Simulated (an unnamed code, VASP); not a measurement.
# Rb3SbCl6: PBEsol and r²SCAN

The system is a crystal of composition Rb3SbCl6. A relaxation of cell and atoms at the r²SCAN+rVV10 level (10 atoms, 4×4×4 k mesh) needed 3.0 min in the unnamed code, on 4 threads of an Arm Neoverse V1.

Starting cell: 10 atoms, space group R3, edges of 7.994 Å, angles of 59°, 35.30 Å³ per atom. Relaxation of cell and atoms, computed with the unnamed code. Further output: fields on a grid. Settings: plane waves to 500 eV with PAW; a 4×4×4 k mesh; no spin polarisation. r²SCAN+rVV10 took 3.0 min on 4 threads of an Arm Neoverse V1. Result: relaxed volume 34.44 Å³/atom, gap 3.84 eV.

The cell is the same as at the start above. Single point with forces, stress and fields on a grid, run with VASP 6.6.1. Settings: plane waves to 500 eV with PAW (Cl, Rb_sv, Sb); a 4×4×4 k mesh; no spin polarisation; PBEsol. Result: gap 3.51 eV, pressure 0.0 GPa, largest force 0.019 eV/Å.

The r²SCAN+rVV10 run was launched with `dft run input.yaml --threads 4 --pin off --max-ram 4608MiB --backend cpu --events-out ev --progress --plain --runs-dir out`.

Each time is the wall time of a single run on a host shared with other jobs, which makes it rough. The times of the unnamed code are those of a development build of December 2026. Gaps are read on the k mesh, which can miss the band edges. The results hold for the settings shown, and need not be converged.
